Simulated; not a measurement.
# Timings for CHGaOZn: HF and r²SCAN

CHGaOZn has 5 atoms, and is taken here as neutral and with spin multiplicity 1. A run at the r²SCAN-D4/def2-SVP level (96 basis functions) finished in 1.5 s, on 2 threads of an AMD EPYC 7R43 (Zen 3). Every run below took under ten seconds.

Neighbour distances include: Zn–Ga 2.90 Å, Ga–O 1.81 Å, Zn–C 2.13 Å, C–O 1.34 Å. Single points, computed with an electronic-structure code. Hardware for each run: 2 threads of an AMD EPYC 7R43 (Zen 3).

| Method | Basis | Energy (hartree) | Wall time | Notes |
| --- | --- | --- | --- | --- |
| r²SCAN-D4 | def2-SVP (96 functions) | −3817.42511 | 1.5 s | no search from other starts |
| HF | STO-3G (47 functions) | −3769.83768 | 3.3 s |  |

No cost ratio is given, since the runs differ in settings.

The r²SCAN-D4/def2-SVP run was launched with `dft run input.yaml --threads 2 --pin off --max-ram 4350MiB --events-out events.jsonl --progress --plain --runs-dir runs`.

Each time is the wall time of a single run on a shared host, where other jobs can slow it. The program was a development build of December 2026, and later builds may differ in speed. Unless noted, its times include a search for a lower state from other starts. The results hold for the settings shown, and need not be converged.
